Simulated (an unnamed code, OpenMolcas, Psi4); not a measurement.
How long does CCSD(T) take for CH5BF?

CH5BF (SMILES C[BH2-]F) has 8 atoms, and is taken here with a charge of −1 and with spin multiplicity 1. A run at the CCSD(T)/def2-SVPD level (103 basis functions) needed 5.4 s in the unnamed code, on 2 threads of an Arm Neoverse V2.

Neighbour distances: B–F 1.48 Å, B–C 1.63 Å, C–H 1.11 Å, B–H 1.26 Å. Single points, computed with the unnamed code. Each one ran with 2 threads of an Arm Neoverse V2.

Method   Basis                        Energy (hartree)  Correlation energy (hartree)  HOMO–LUMO gap (eV)  Wall time  Notes
PBE0     def2-TZVPD (159 functions)   −165.76539        –                             5.66                2.1 s      also forces
MP2      def2-TZVPPD (199 functions)  −165.59831        −0.58188                      –                   2.2 s      3 frozen orbitals
CCSD(T)  def2-SVPD (103 functions)    −165.35389        −0.52536                      –                   5.4 s      3 frozen orbitals

No ratio to PBE0/def2-TZVPD is drawn for MP2/def2-TZVPPD or CCSD(T)/def2-SVPD, since the runs differ in settings.

Another geometry was used too. Neighbour distances: B–F 1.45 Å, B–C 1.65 Å, C–H 1.09 Å, B–H 1.23 Å. Single points, run with Psi4 1.11.

Method  Basis                        Energy (hartree)  Correlation energy (hartree)  HOMO–LUMO gap (eV)  Hardware                                        Notes
BLYP    aug-cc-pVDZ (114 functions)  −165.84021        –                             3.23                1 thread, Intel Xeon Platinum 8375C (Ice Lake)  also forces
B3LYP   6-31G* (55 functions)        −165.86691        –                             9.06                1 thread, Intel Xeon Platinum 8375C (Ice Lake)  Cartesian functions; also forces
CISD    6-311G* (69 functions)       −165.40868        −0.42993                      –                   1 thread, AMD EPYC 9R45 (Zen 5)                 3 frozen orbitals

No ratio to BLYP/aug-cc-pVDZ is drawn for B3LYP/6-31G* or CISD/6-311G*, since the runs differ in hardware or settings.

The geometry is the same as just above. Single points, computed with OpenMolcas 26.06. Each run used 1 thread of an Arm Neoverse V1.

Method  Basis                        Energy (hartree)  Correlation energy (hartree)  HOMO–LUMO gap (eV)  Notes
BLYP    aug-cc-pVDZ (114 functions)  −165.84021        –                             3.23                also forces
HF      def2-SVP (67 functions)      −164.81482        –                             14.91               also forces
PBE0    def2-SVP (67 functions)      −165.55989        –                             8.40                also forces
MP2     cc-pVTZ (160 functions)      −165.58564        −0.57890                      –                   3 frozen orbitals; RICD fitting

The CCSD(T)/def2-SVPD run was launched with:
    dft run input.yaml --threads 2 --pin off --max-ram 4350MiB --events-out events.jsonl --progress --plain --runs-dir runs

Each time is the wall time of a single run on a host shared with other jobs, which makes it rough. The times of the unnamed code are those of a development build of December 2026. Unless noted, its times include a search for a lower state from other starts. The results hold for the settings shown, and need not be converged.
